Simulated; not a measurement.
# Timings for Si2H2TeF: HF and r²SCAN

Si2H2TeF (SMILES F[Si]#[TeH]=[SiH+]) has 6 atoms, and is taken here with a charge of +1 and with spin multiplicity 1. A run at the r²SCAN-D4/def2-SVP level (86 basis functions) finished in 1.4 s, on 1 thread of an Intel Xeon 6975P-C (Granite Rapids). Every run below took under ten seconds.

Neighbour distances: Si–Te 2.60 to 2.62 Å, Si–F 1.61 Å, Te–H 1.63 Å, Si–H 1.50 Å. Single points, computed with an electronic-structure code. Hardware for each run: 1 thread of an Intel Xeon 6975P-C (Granite Rapids).
- r²SCAN-D4 (def2-SVP, 86 functions; no search from other starts; core potential): 1.4 s; energy −947.49791 hartree, HOMO–LUMO gap 2.45 eV
- HF (STO-3G, 52 functions): 0.40 s; energy −7217.37169 hartree

No cost ratio is given, since the runs differ in settings.

The r²SCAN-D4/def2-SVP run was launched with `dft run input.yaml --threads 1 --pin off --max-ram 2610MiB --events-out events.jsonl --progress --plain --runs-dir runs`.

Times are wall-clock times, each measured once on a shared host, where other jobs can slow it. The times of the program are those of a development build of December 2026. Unless noted, its times include a search for a lower state from other starts. Results belong to these settings; their convergence is not shown here.
